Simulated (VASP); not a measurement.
# How long does r²SCAN take for NiO?

The system is a crystal of composition NiO. A run at the r²SCAN level (4 atoms, 3×3×3 k mesh) finished in 4.7 min in VASP, with 1 MPI rank on an Intel Xeon. Every run below took under five minutes.

Starting cell: 4 atoms, space group R3m, edges of 5.107 Å, angles of 33.6°, 9.06 Å³ per atom. Relaxation of the atoms, computed with VASP 6.6.1. Further output: populations. Settings: plane waves to 520 eV with PAW (Ni, O); a 2×2×2 k mesh; spin-polarised. PBE took 54 s with 1 MPI rank on an Intel Xeon Platinum 8488C (Sapphire Rapids). Result: gap 1.53 eV.

Another cell: 4 atoms, edges of 5.107 Å, angles of 33.6°, 9.06 Å³ per atom. Single point with forces, stress and populations, run with VASP 6.6.1. Settings: plane waves to 660 eV with PAW (Ni, O); a 3×3×3 k mesh; spin-polarised. r²SCAN took 4.7 min with 1 MPI rank on an Intel Xeon. Result: gap 2.76 eV, pressure −1.8 GPa, largest force 0.590 eV/Å.

The forces show that the atoms are well away from equilibrium. The time of r²SCAN includes a first step with PBE, which took 71 s.

Each step of the r²SCAN run was launched with `mpirun -np 1 vasp_std > vasp.out`.

Times are wall-clock times, each measured once on a shared host, where other jobs can slow it. Gaps are read on the k mesh, which can miss the band edges. The 2×2×2 and 3×3×3 meshes are coarse, and a denser one would cost more. Results belong to these settings; their convergence is not shown here.
